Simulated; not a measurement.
# What PBE and B3LYP cost for CH6BFS

CH6BFS has 10 atoms, and is taken here as neutral and with spin multiplicity 1. A geometry optimisation at the B3LYP/def2-SVP level (90 basis functions) finished in 54 s, on 2 threads of an Arm Neoverse V1. Every run below took under a minute.

Neighbour distances at the start include: B–S 1.86 Å, B–F 1.33 Å, B–C 1.56 Å, S–H 1.35 Å. No bond of normal length joins CH4BFS and H2, which come within 2.32 Å. Geometry optimisation, computed with an electronic-structure code. Settings: def2-SVP (90 functions). B3LYP took 54 s on 2 threads of an Arm Neoverse V1. Result: energy −564.44628 hartree, dipole 0.34 D.

Neighbour distances at the start include: B–S 1.87 Å, B–F 1.34 Å, B–C 1.57 Å, S–H 1.36 Å. No bond of normal length joins CH4BFS and H2, which come within 2.31 Å. Geometry optimisation, run with an electronic-structure code. Settings: 6-31G* (76 functions). PBE-D4 took 40 s on 1 thread of an Intel Xeon Platinum 8124M (Skylake/Cascade Lake). Result: energy −564.27059 hartree, dipole 0.55 D.

The B3LYP/def2-SVP run was launched with `dft run input.yaml --threads 2 --pin off --max-ram 3072MiB --backend cpu --events-out ev --progress --plain --runs-dir out`.

Each time is the wall time of a single run on a shared host, where other jobs can slow it. The times of the program are those of a development build of December 2026. Unless noted, its times include a search for a lower state from other starts. Results belong to these settings; their convergence is not shown here.
